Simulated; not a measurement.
# What PBE and HSE06 cost for Ga35BN36

The system is a supercell of composition Ga35BN36 with a charge of −1 per cell. A run at the HSE06 level (72 atoms, 1×1×1 shifted k mesh) needed 60 s, on one NVIDIA H100 GPU and 4 threads of an AMD EPYC 7R13 (Zen 3), building on an earlier run. Every run below took under five minutes.

Cell: 72 atoms, edges of 9.656, 9.656 and 10.487 Å, angles of 90°, 90° and 120°, 11.76 Å³ per atom. Single points with forces, run with an electronic-structure code. Settings: spin-polarised; total moment held. Each run used one NVIDIA H100 GPU and 4 threads of an AMD EPYC 7R13 (Zen 3).

| Method | Basis | k mesh | Gap (eV) | Largest force (eV/Å) | Net moment (μB) | Wall time | Notes |
| --- | --- | --- | --- | --- | --- | --- | --- |
| PBE | PAW (an earlier set), 420 eV | 2×2×2 shifted | none | 0.125 | 1.00 | 20 s | started from an earlier run; also populations, field gradients and analysis of states |
| r²SCAN | PAW (an earlier set), 500 eV | 2×2×2 shifted | none | 0.360 | 1.00 | 6.2 s |  |
| HSE06 | PAW (an earlier set), 420 eV | 1×1×1 shifted | 0.33 | 0.215 | 1.00 | 60 s | started from an earlier run; also populations, field gradients and analysis of states |

No ratio to PBE is drawn for r²SCAN or HSE06, since the runs differ in settings. At one k point in this cell, the results of HSE06 may be off.

Times are wall-clock times, each measured once on a host shared with other jobs, which makes it rough. Other jobs may have used the GPU too. The times of the program are those of a development build of December 2026. With spin, its times can include a search for a lower state. Gaps lie between the cell's highest filled and lowest empty level on the k mesh. The 1×1×1 mesh is coarse, and a denser one would cost more. Results belong to these settings; their convergence is not shown here.
